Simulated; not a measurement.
# C2H5BO2: results and run times by method

C2H5BO2 has 10 atoms, and is taken here as neutral and with spin multiplicity 1. A run at the CCSD(T)/def2-TZVPP level (225 basis functions) took 87 s, on 4 threads of an Intel Xeon at 2.5 GHz.

Neighbour distances include: C–O 1.19 to 1.38 Å, B–O 1.36 Å, C–C 1.49 Å, C–H 1.09 Å. The geometry need not be a minimum. Single points, computed with an electronic-structure code. Hardware for each run: 4 threads of an Intel Xeon at 2.5 GHz.

| Method | Basis | Energy (hartree) | Correlation energy (hartree) | HOMO–LUMO gap (eV) | Wall time | Notes |
| --- | --- | --- | --- | --- | --- | --- |
| BLYP-D4 | def2-TZVPP (225 functions) | −254.60268 | – | – | 2.7 s |  |
| PBE-D4 | def2-TZVPP (225 functions) | −254.35737 | – | – | 2.6 s |  |
| B97M-V | def2-TZVPP (225 functions) | −254.62590 | – | – | 9.1 s |  |
| r²SCAN-D4 | def2-TZVPP (225 functions) | −254.52159 | – | – | 4.5 s |  |
| HF | STO-3G (30 functions) | −249.81305 | – | – | 0.25 s |  |
| B3LYP-D4 | def2-TZVPP (225 functions) | −254.68035 | – | – | 3.7 s |  |
| PBE0-D4 | def2-TZVPP (225 functions) | −254.36976 | – | 7.16 | 4.2 s |  |
| ωB97M-V | def2-TZVPP (225 functions) | −254.56606 | – | – | 8.6 s |  |
| PBE-QIDH | def2-TZVPP (225 functions) | −254.32783 | – | – | 7.5 s | 5 frozen orbitals |
| MP2 | def2-QZVPP (435 functions) | −254.17384 | −0.95183 | – | 29 s | 5 frozen orbitals |
| RPA@PBE | def2-TZVPP (225 functions) | −254.57630 | −1.42411 | – | 6.0 s | 5 frozen orbitals |
| CCSD(T) | def2-TZVPP (225 functions) | −254.16178 | −0.95171 | – | 87 s | 5 frozen orbitals |

At the same numerical settings on the same kind of machine, PBE-QIDH/def2-TZVPP took about 2.9 times as long as PBE-D4/def2-TZVPP, RPA@PBE/def2-TZVPP about 2.3 times and CCSD(T)/def2-TZVPP about 33 times. No ratio to PBE-D4/def2-TZVPP is drawn for MP2/def2-QZVPP, since the runs differ in settings.

The CCSD(T)/def2-TZVPP run was launched with `dft run in.yaml --threads 4 --pin off --events-out ev --progress --plain --max-ram 9574MiB`.

Each time is the wall time of a single run on a shared host, where other jobs can slow it. The times of the program are those of a development build of December 2026. Unless noted, its times include a search for a lower state from other starts. Results belong to these settings; their convergence is not shown here.
